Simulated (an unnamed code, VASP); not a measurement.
# The cost of calculations on HfVO3

The system is a crystal of composition HfVO3. A run at the r²SCAN level (5 atoms, 12×12×6 k mesh) needed 14 min in VASP, with 1 MPI rank on an Intel Xeon 6975P-C (Granite Rapids).

Starting cell: 5 atoms, space group P3m1, edges of 3.411, 3.411 and 5.542 Å, angles of 90°, 90° and 120°, 11.17 Å³ per atom. Relaxation of cell and atoms, run with the unnamed code. Further output: populations. Settings: plane waves to 420 eV with PAW; a 12×12×6 k mesh; spin-polarised; PBE. Result: relaxed volume 11.13 Å³/atom, gap 0.16 eV, net moment 3.00 μB.

Another cell: 5 atoms, space group P3m1, edges of 3.414, 3.414 and 5.514 Å, angles of 90°, 90° and 120°, 11.13 Å³ per atom. Single point with forces, stress and populations, run with VASP 6.6.1. Settings: plane waves to 660 eV with PAW (Hf_pv, O, V_sv); a 12×12×6 k mesh; spin-polarised. r²SCAN took 14 min with 1 MPI rank on an Intel Xeon 6975P-C (Granite Rapids). Result: gap 0.63 eV, pressure −6.3 GPa, largest force 0.704 eV/Å, net moment 3.00 μB.

The forces show that the atoms are well away from equilibrium. The time of r²SCAN includes a first step with PBE, which took 4.6 min.

Each step of the r²SCAN run was launched with `mpirun -np 1 vasp_std > vasp.out`.

Each time is the wall time of a single run on a shared host, where other jobs can slow it. The unnamed code was a development build of December 2026. Gaps are read on the k mesh, which can miss the band edges. Results belong to these settings; their convergence is not shown here.
